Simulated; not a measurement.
B18AsN17 at 3 levels of theory: results, times and hardware

The system is a supercell of composition B18AsN17 with a charge of −1 per cell. A run at the HSE06 level (36 atoms, 1×1×1 shifted k mesh) finished in 33 s, on 8 threads of an AMD EPYC 7R43 (Zen 3), building on an earlier run. Every run below took under a minute.

Cell: 36 atoms, edges of 7.465, 7.465 and 6.495 Å, angles of 90°, 90° and 120°, 8.71 Å³ per atom. Single points with forces, computed with an electronic-structure code. Settings: a 1×1×1 shifted k mesh; spin-polarised; total moment held.

Method  Basis                         Gap (eV)  Largest force (eV/Å)  Net moment (μB)  Wall time  Hardware                                            Notes
PBE     PAW (an earlier set), 550 eV  0.33      0.016                 1.00             2.3 s      1 × NVIDIA H100 + 2 threads, AMD EPYC 7R13 (Zen 3)
r²SCAN  PAW (an earlier set), 500 eV  0.52      0.428                 1.00             4.1 s      1 × NVIDIA H100 + 2 threads, AMD EPYC 7R13 (Zen 3)
HSE06   PAW (an earlier set), 420 eV  0.94      0.346                 1.00             33 s       8 threads, AMD EPYC 7R43 (Zen 3)                    started from an earlier run; also populations, field gradients and analysis of states
HSE06   PAW (an earlier set), 420 eV  0.94      0.346                 1.00             25 s       1 × NVIDIA H100 + 2 threads, AMD EPYC 7R13 (Zen 3)  started from an earlier run; also populations, field gradients and analysis of states

No ratio to PBE is drawn for r²SCAN, HSE06 (CPU) or HSE06 (GPU), since the runs differ in hardware or settings. At one k point in this cell, the results of HSE06 (CPU) and HSE06 (GPU) may be off.

The HSE06 (CPU) run was launched with:
    dft run input.yaml --threads 8 --pin off --max-ram 18841MiB --backend cpu --events-out ev --progress --plain --runs-dir out

Each time is the wall time of a single run on a shared host, where other jobs can slow it. Other jobs may have used the GPU too. The program was a development build of December 2026, and later builds may differ in speed. With spin, its times can include a search for a lower state. Gaps lie between the cell's highest filled and lowest empty level on the k mesh. The 1×1×1 mesh is coarse, and a denser one would cost more. Results belong to these settings; their convergence is not shown here.
